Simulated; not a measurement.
# C2H6BeGe: results and run times by method

C2H6BeGe has 10 atoms, and is taken here as neutral and with spin multiplicity 1. A run at the r²SCAN-D4/def2-SVP level (99 basis functions) took 2.1 s, on 2 threads of an Arm Neoverse V1.

Neighbour distances include: Ge–C 2.31 Å, Be–Ge 2.57 Å, C–C 1.36 Å, Be–C 1.74 Å. Single points, run with an electronic-structure code. Each one ran with 2 threads of an Arm Neoverse V1.
- r²SCAN-D4 (def2-SVP, 99 functions; no search from other starts): 2.1 s; energy −2171.08438 hartree
- HF (STO-3G, 39 functions): 0.20 s; energy −2144.37252 hartree

No cost ratio is given, since the runs differ in settings.

The r²SCAN-D4/def2-SVP run was launched with `dft run input.yaml --threads 2 --pin off --max-ram 4350MiB --events-out events.jsonl --progress --plain --runs-dir runs`.

Each time is the wall time of a single run on a host shared with other jobs, which makes it rough. The times of the program are those of a development build of December 2026. Unless noted, its times include a search for a lower state from other starts. Results belong to these settings; their convergence is not shown here.
